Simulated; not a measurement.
# Timings for AlSiH2O3F3: PBE, CCSD(T) and more

AlSiH2O3F3 has 10 atoms, and is taken here as neutral and with spin multiplicity 1. A run at the CCSD(T)/def2-QZVPP level (526 basis functions) took 2.9 min, on one NVIDIA H100 GPU and 2 threads of an AMD EPYC 7R13 (Zen 3). Every run below took under five minutes.

Neighbour distances: Si–F 1.60 Å, Si–O 1.60 Å, Al–O 1.68 to 1.71 Å, O–H 0.96 Å. Single points, computed with an electronic-structure code.

| Method | Basis | Energy (hartree) | Dipole (D) | Wall time | Hardware | Notes |
| --- | --- | --- | --- | --- | --- | --- |
| LDA | def2-TZVPP | −1053.34677 | 0.85 | 8.3 s | 8 threads, Intel Xeon at 2.5 GHz (Skylake/Cascade Lake) | also forces |
| PBE-D4 | def2-TZVPP | −1058.24343 | 0.86 | 9.1 s | 8 threads, Intel Xeon at 2.5 GHz (Skylake/Cascade Lake) | also forces |
| B97M-V | def2-TZVPP | −1058.73701 | 0.84 | 12 s | 8 threads, Intel Xeon at 2.5 GHz (Skylake/Cascade Lake) | also forces |
| r²SCAN-D4 | def2-TZVPP | −1058.77614 | 0.79 | 7.7 s | 8 threads, Intel Xeon at 2.5 GHz (Skylake/Cascade Lake) | also forces |
| B3LYP-D4 | def2-TZVPP | −1059.10291 | 0.77 | 10 s | 8 threads, Intel Xeon at 2.5 GHz (Skylake/Cascade Lake) | also forces |
| PBE0-D4 | def2-TZVPP | −1058.28983 | 0.78 | 10 s | 8 threads, Intel Xeon at 2.5 GHz (Skylake/Cascade Lake) | also forces |
| ωB97M-V | def2-TZVPP | −1058.89730 | 0.73 | 19 s | 8 threads, Intel Xeon at 2.5 GHz (Skylake/Cascade Lake) | also forces |
| B2PLYP | def2-TZVPP | −1058.53319 | – | 13 s | 8 threads, Intel Xeon at 2.5 GHz (Skylake/Cascade Lake) |  |
| MP2 | def2-TZVPP | −1057.30201 | – | 15 s | 8 threads, Intel Xeon at 2.5 GHz (Skylake/Cascade Lake) |  |
| CCSD(T) | def2-TZVPP | −1057.35789 | – | 5.8 s | 1 × NVIDIA H100 + 2 threads, AMD EPYC 7R13 (Zen 3) |  |
| CCSD(T) | def2-QZVPP (526 functions) | −1057.54551 | – | 2.9 min | 1 × NVIDIA H100 + 2 threads, AMD EPYC 7R13 (Zen 3) |  |

With matching settings and hardware, ωB97M-V/def2-TZVPP took about 1.5 times as long as B97M-V/def2-TZVPP. No ratio to B97M-V/def2-TZVPP is drawn for some of the others, since the runs differ in hardware or settings.

The MP2/def2-TZVPP run was launched with `dft run input.yaml --threads 8 --pin off --max-ram 18432MiB --backend cpu --events-out ev --progress --plain --runs-dir out`.

Times are wall-clock times, each measured once on a host shared with other jobs, which makes it rough. Other jobs may have used the GPU too. The times of the program are those of a development build of December 2026. Unless noted, its times include a search for a lower state from other starts. The results hold for the settings shown, and need not be converged.
